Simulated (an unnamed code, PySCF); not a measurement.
# C4H7Cl at 16 levels of theory: results, times and hardware

C4H7Cl (SMILES CC=C(C)Cl) has 12 atoms, and is taken here as neutral and with spin multiplicity 1. A run at the CCSD(T)/def2-TZVPP level (264 basis functions) took 2.4 min in the unnamed code, on 4 threads of an Arm Neoverse V2.

Neighbour distances: C–Cl 1.75 Å, C–C 1.33 to 1.49 Å, C–H 1.09 Å. Single points, computed with the unnamed code. Each one ran with 4 threads of an Arm Neoverse V2.

| Method | Basis | Energy (hartree) | Correlation energy (hartree) | HOMO–LUMO gap (eV) | Dipole (D) | Wall time | Notes |
| --- | --- | --- | --- | --- | --- | --- | --- |
| BLYP-D4 | def2-TZVPP (264 functions) | −616.82841 | – | 5.02 | – | 1.9 s |  |
| revPBE-D4 | def2-TZVPP (264 functions) | −616.79599 | – | 5.06 | – | 1.8 s |  |
| B97M-V | def2-TZVPP (264 functions) | −616.78436 | – | 5.58 | – | 8.0 s |  |
| r²SCAN-D4 | def2-TZVPP (264 functions) | −616.77000 | – | 5.45 | 2.03 | 4.1 s | also forces |
| HSE06-D4 | def2-TZVPP (264 functions) | −616.54095 | – | 6.40 | – | 2.7 s |  |
| PBE0-D4 | def2-TZVPP (264 functions) | −616.55895 | – | 7.18 | – | 2.4 s |  |
| r²SCANh-D4 | def2-TZVPP (264 functions) | −616.76266 | – | 6.24 | – | 4.3 s |  |
| B2PLYP | def2-TZVPP (264 functions) | −616.61720 | – | – | – | 4.7 s | 9 frozen orbitals |
| MP2 | def2-QZVPP (508 functions) | −616.04915 | −0.92854 | – | – | 21 s | 9 frozen orbitals |
| RPA@PBE | def2-TZVPP (264 functions) | −616.48789 | −1.43728 | – | – | 4.5 s | 9 frozen orbitals |
| CCSD(T) | def2-TZVPP (264 functions) | −616.05862 | −0.95791 | – | – | 2.4 min | 9 frozen orbitals |

On like hardware and at like settings, B2PLYP/def2-TZVPP took about 2.5 times as long as BLYP-D4/def2-TZVPP, RPA@PBE/def2-TZVPP about 2.4 times and CCSD(T)/def2-TZVPP about 76 times. No ratio to BLYP-D4/def2-TZVPP is drawn for r²SCAN-D4/def2-TZVPP or MP2/def2-QZVPP, since the runs differ in settings.

Another geometry was used too. Neighbour distances: C–Cl 1.74 Å, C–C 1.33 to 1.50 Å, C–H 1.08 to 1.09 Å. Single points, computed with PySCF 2.14.0. Each one ran with 1 thread of an Intel Xeon at 2.7 GHz.

| Method | Basis | Energy (hartree) | Correlation energy (hartree) | HOMO–LUMO gap (eV) | Dipole (D) | Notes |
| --- | --- | --- | --- | --- | --- | --- |
| SVWN5 | STO-3G (36 functions) | −606.90740 | – | 5.85 | 2.25 | also forces |
| r²SCAN | 6-31+G* (108 functions) | −616.66673 | – | 5.25 | 2.15 | also forces |
| HF | def2-SVP (109 functions) | −614.76560 | – | 13.58 | 2.11 | also forces |
| PBE0 | def2-SVP (109 functions) | −616.21685 | – | 7.07 | 1.91 | also forces |
| CCSD | 6-31G* (88 functions) | −615.70171 | −0.69761 | – | – | 9 frozen orbitals |

The CCSD(T)/def2-TZVPP run was launched with `dft run in.yaml --threads 4 --pin off --events-out ev --progress --plain --max-ram 10444MiB`.

Times are wall-clock times, each measured once on a shared host, where other jobs can slow it. The unnamed code was a development build of December 2026, and later builds may differ in speed. Unless noted, its times include a search for a lower state from other starts. The results hold for the settings shown, and need not be converged.
